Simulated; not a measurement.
How long does r²SCAN take for CH7GaO4?

CH7GaO4 (SMILES [OH][GaH2-][OH+]C(O)O) has 13 atoms, and is taken here as neutral and with spin multiplicity 1. A run at the r²SCAN-D4/def2-SVP level (137 basis functions) needed 3.6 s, on 2 threads of an Arm Neoverse V2. Every run below took under ten seconds.

Neighbour distances include: Ga–O 1.76 to 2.18 Å, C–O 1.36 to 1.44 Å, Ga–H 1.54 to 1.55 Å, O–H 0.95 to 0.97 Å. Single points, computed with an electronic-structure code. Each run used 2 threads of an Arm Neoverse V2.

Method     Basis                     Energy (hartree)  HOMO–LUMO gap (eV)  Wall time  Notes
r²SCAN-D4  def2-SVP (137 functions)  −2267.40823       6.38                3.6 s      no search from other starts
HF         STO-3G (50 functions)     −2237.71880       –                   0.38 s

No cost ratio is given, since the runs differ in settings.

The r²SCAN-D4/def2-SVP run was launched with:
    dft run input.yaml --threads 2 --pin off --max-ram 6090MiB --events-out events.jsonl --progress --plain --runs-dir runs

Each time is the wall time of a single run on a shared host, where other jobs can slow it. The program was a development build of December 2026, and later builds may differ in speed. Unless noted, its times include a search for a lower state from other starts. The results hold for the settings shown, and need not be converged.
